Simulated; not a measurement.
# What PBE and CCSD(T) cost for CrS2

CrS2 has 3 atoms, and is taken here with a charge of −1 and with spin multiplicity 4, which need not be its ground state. A run at the CCSD(T)/def2-TZVPPD level (169 basis functions) took 25 s, on 4 threads of an Intel Xeon 6975P-C (Granite Rapids), building on an earlier run. Every run below took under a minute.

Neighbour distances: Cr–S 2.12 Å. Single points, run with an electronic-structure code. Settings: unrestricted; no search from other starts. Each run used 4 threads of an Intel Xeon 6975P-C (Granite Rapids).

| Method | Basis | Energy (hartree) | Correlation energy (hartree) | Wall time | Notes |
| --- | --- | --- | --- | --- | --- |
| BLYP-D4 | def2-TZVPD (140 functions) | −1841.08437 | – | 1.1 s | started from an earlier run |
| PBE-D4 | def2-TZVPD (140 functions) | −1840.46897 | – | 0.95 s | started from an earlier run |
| r²SCAN-D4 | def2-TZVPD (140 functions) | −1840.95182 | – | 2.0 s | started from an earlier run |
| HF | 6-31G (53 functions) | −1838.29700 | – | 2.3 s |  |
| HSE06-D4 | def2-TZVPD (140 functions) | −1840.49966 | – | 1.7 s | started from an earlier run |
| PBE0-D4 | def2-TZVPD (140 functions) | −1840.52110 | – | 1.8 s | started from an earlier run |
| ωB97M-V | def2-TZVPD (140 functions) | −1840.88354 | – | 12 s | started from an earlier run |
| MP2 | def2-TZVPD (140 functions) | −1839.18650 | −0.69532 | 2.5 s | 15 frozen orbitals; started from an earlier run |
| RPA@PBE | def2-TZVPD (140 functions) | −1839.59916 | −1.23757 | 1.6 s | 15 frozen orbitals; started from an earlier run |
| CCSD(T) | def2-TZVPPD (169 functions) | −1839.38943 | −0.89553 | 25 s | 15 frozen orbitals; started from an earlier run |

No ratio to PBE-D4/def2-TZVPD is drawn for the higher levels, because of different settings or a start from an earlier run. ⟨S²⟩ of the unrestricted determinant reaches 4.75, against 3.75 for a pure spin state. The T1 diagnostic reaches 0.088, so coupled cluster is less dependable here than usual.

The CCSD(T)/def2-TZVPPD run was launched with `dft run in.yaml --threads 4 --pin off --events-out ev --progress --plain --max-ram 3916MiB`.

Times are wall-clock times, each measured once on a host shared with other jobs, which makes it rough. The program was a development build of December 2026, and later builds may differ in speed. Results belong to these settings; their convergence is not shown here.
